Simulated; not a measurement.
# CHAlBP: results and run times by method

CHAlBP has 5 atoms, and is taken here with a charge of +1 and with spin multiplicity 2. A run at the r²SCAN-D4/def2-SVP level (69 basis functions) needed 1.9 s, on 1 thread of an Intel Xeon 6975P-C (Granite Rapids).

Neighbour distances: C–P 1.59 Å, Al–B 2.10 Å, B–C 1.44 Å, B–H 1.17 Å. Single points, computed with an electronic-structure code. Settings: unrestricted. Hardware for each run: 1 thread of an Intel Xeon 6975P-C (Granite Rapids).

| Method | Basis | Energy (hartree) | Wall time | Notes |
| --- | --- | --- | --- | --- |
| r²SCAN-D4 | def2-SVP (69 functions) | −646.63545 | 1.9 s | no search from other starts |
| HF | STO-3G (29 functions) | −638.06478 | 0.48 s |  |

No ratio is drawn from the two times, since the runs differ in settings. ⟨S²⟩ of the unrestricted determinant reaches 1.68, against 0.75 for a pure spin state.

The r²SCAN-D4/def2-SVP run was launched with `dft run input.yaml --threads 1 --pin off --max-ram 2610MiB --events-out events.jsonl --progress --plain --runs-dir runs`.

Each time is the wall time of a single run on a shared host, where other jobs can slow it. The times of the program are those of a development build of December 2026. Unless noted, its times include a search for a lower state from other starts. The results hold for the settings shown, and need not be converged.
